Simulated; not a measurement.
# The cost of calculations on C3H4LiMg

C3H4LiMg (SMILES [C]12[LiH]34<-[CH2]5[CH]13->[Mg]254) has 9 atoms, and is taken here as neutral and with spin multiplicity 2. A run at the r²SCAN-D4/def2-SVP level (89 basis functions) needed 10 s, on 2 threads of an Arm Neoverse N1. Every run below took under a minute.

Neighbour distances include: Mg–C 2.10 to 2.47 Å, Li–Mg 2.75 Å, C–C 1.32 to 1.50 Å, Li–C 2.13 to 2.35 Å. Single points, computed with an electronic-structure code. Settings: unrestricted. Each run used 2 threads of an Arm Neoverse N1.
- r²SCAN-D4 (def2-SVP, 89 functions; no search from other starts): 10 s; energy −323.85034 hartree
- HF (STO-3G, 33 functions): 0.48 s; energy −318.83094 hartree

No ratio is drawn from the two times, since the runs differ in settings. ⟨S²⟩ of the unrestricted determinant reaches 0.92, against 0.75 for a pure spin state.

The r²SCAN-D4/def2-SVP run was launched with `dft run input.yaml --threads 2 --pin off --max-ram 4350MiB --events-out events.jsonl --progress --plain --runs-dir runs`.

Times are wall-clock times, each measured once on a shared host, where other jobs can slow it. The times of the program are those of a development build of December 2026. Unless noted, its times include a search for a lower state from other starts. The results hold for the settings shown, and need not be converged.
